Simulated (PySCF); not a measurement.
# What ωB97X-D and PBE0 cost for C4H3ClS2

C4H3ClS2 (SMILES Sc1cc(Cl)cs1) has 10 atoms, and is taken here as neutral and with spin multiplicity 1. A run at the PBE0/def2-SVP level (125 basis functions) took 5.3 s in PySCF, on 1 thread of an Arm Neoverse V1. Every run below took under a minute.

Neighbour distances include: C–Cl 1.72 Å, C–S 1.72 to 1.75 Å, C–C 1.36 to 1.42 Å, S–H 1.33 Å. NMR calculation, run with PySCF 2.14.0 (with in-house routines). Settings: pcSseg-1 (155 functions); density fitting; continuum solvent, acetonitrile. ωB97X-D took 20 s on 1 thread of an Arm Neoverse V1. Result: mean C shielding 51.4 ppm, mean H shielding 25.56 ppm, HOMO–LUMO gap 9.04 eV.

The geometry is the same as above. Single point, run with PySCF 2.14.0 (with in-house routines). Settings: def2-SVP (125 functions); density fitting; continuum solvent, acetonitrile. PBE0 took 5.3 s on 1 thread of an Arm Neoverse V1. Result: energy −1409.68508 hartree, HOMO–LUMO gap 5.65 eV, dipole 2.20 D.

Each time is the wall time of a single run on a shared host, where other jobs can slow it. The results hold for the settings shown, and need not be converged.
